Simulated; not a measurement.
# C3H3ClNaSe at 2 levels of theory: results, times and hardware

C3H3ClNaSe has 9 atoms, and is taken here with a charge of +1 and with spin multiplicity 1. A run at the MP2/def2-SVP level took 11 s, on 1 thread of an Arm Neoverse V2. Every run below took under a minute.

Neighbour distances include: C–Se 1.92 Å, C–Cl 1.76 Å, C–C 1.32 Å, Se–H 1.49 Å. No bond of normal length joins C3H3ClSe and Na, which come within 5.61 Å. Single point with forces, computed with an electronic-structure code. Settings: def2-SVP. PBE-D4 took 6.8 s on 1 thread of an Arm Neoverse V1. Result: energy −3138.49438 hartree.

Another geometry was used too. Neighbour distances include: C–Se 1.91 Å, C–Cl 1.74 Å, C–C 1.32 Å, Se–H 1.46 Å. No bond of normal length joins C3H3ClSe and Na, which come within 3.31 Å. Single point with forces, run with an electronic-structure code. Settings: def2-SVP. MP2 took 11 s on 1 thread of an Arm Neoverse V2. Result: energy −3136.46207 hartree, correlation energy −0.76029 hartree.

The MP2 run was launched with `dft run input.yaml --threads 1 --pin off --max-ram 2560MiB --backend cpu --events-out ev --progress --plain --runs-dir out`.

Times are wall-clock times, each measured once on a shared host, where other jobs can slow it. The program was a development build of December 2026, and later builds may differ in speed. Unless noted, its times include a search for a lower state from other starts. Results belong to these settings; their convergence is not shown here.
